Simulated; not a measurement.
# The cost of calculations on MgH2Te

MgH2Te has 4 atoms, and is taken here as neutral and with spin multiplicity 1. A run at the CCSD(T)/def2-TZVPP level (110 basis functions) needed 12 s, on 2 threads of an Arm Neoverse V1.

Neighbour distances: Te–H 1.65 to 1.67 Å. No bond of normal length joins Mg and H2Te, which come within 3.64 Å. Single points, run with an electronic-structure code. Settings: def2-TZVPP (110 functions); core potential. Hardware for each run: 2 threads of an Arm Neoverse V1.

| Method | Energy (hartree) | Correlation energy (hartree) | HOMO–LUMO gap (eV) | Wall time | Notes |
| --- | --- | --- | --- | --- | --- |
| PBE-D4 | −469.14877 | – | – | 0.95 s |  |
| r²SCAN-D4 | −469.34945 | – | – | 1.9 s |  |
| B3LYP-D4 | −469.40350 | – | – | 1.1 s |  |
| PBE0-D4 | −469.18505 | – | 4.16 | 1.1 s |  |
| ωB97M-V | −469.23354 | – | – | 4.5 s |  |
| CCSD(T) | −468.43914 | −0.68439 | – | 12 s | 5 frozen orbitals |

On like hardware and at like settings, ωB97M-V took about 2.3 times as long as r²SCAN-D4, and CCSD(T) about 5.9 times.

The CCSD(T) run was launched with `dft run in.yaml --threads 2 --pin off --events-out ev --progress --plain --max-ram 4352MiB`.

Each time is the wall time of a single run on a host shared with other jobs, which makes it rough. The times of the program are those of a development build of December 2026. Unless noted, its times include a search for a lower state from other starts. The results hold for the settings shown, and need not be converged.
